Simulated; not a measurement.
# C4H8Se at 2 levels of theory: results, times and hardware

C4H8Se (SMILES C=C(C)C[SeH]) has 13 atoms, and is taken here as neutral and with spin multiplicity 3, which need not be its ground state. A run at the PBE0/def2-SVPD level (185 basis functions) took 13 s, on 2 threads of an Intel Xeon at 2.7 GHz. Every run below took under a minute.

Neighbour distances: C–Se 2.00 Å, C–C 1.34 to 1.51 Å, Se–H 1.48 Å, C–H 1.09 to 1.10 Å. Single point, run with an electronic-structure code. Settings: def2-SVPD (185 functions); unrestricted. PBE0 took 13 s on 2 threads of an Intel Xeon at 2.7 GHz. Result: energy −2557.75153 hartree.

Another geometry was used too. Neighbour distances: C–Se 1.99 Å, C–C 1.33 to 1.50 Å, Se–H 1.44 Å, C–H 1.08 to 1.09 Å. Single point, computed with an electronic-structure code. Settings: def2-SVP (128 functions); unrestricted; no search from other starts. r²SCAN-D4 took 5.7 s on 2 threads of an Intel Xeon at 2.7 GHz. Result: energy −2558.11329 hartree.

The PBE0/def2-SVPD run was launched with `dft run input.yaml --threads 2 --pin off --max-ram 4350MiB --events-out events.jsonl --progress --plain --runs-dir runs`.

Times are wall-clock times, each measured once on a host shared with other jobs, which makes it rough. The times of the program are those of a development build of December 2026. Unless noted, its times include a search for a lower state from other starts. The results hold for the settings shown, and need not be converged.
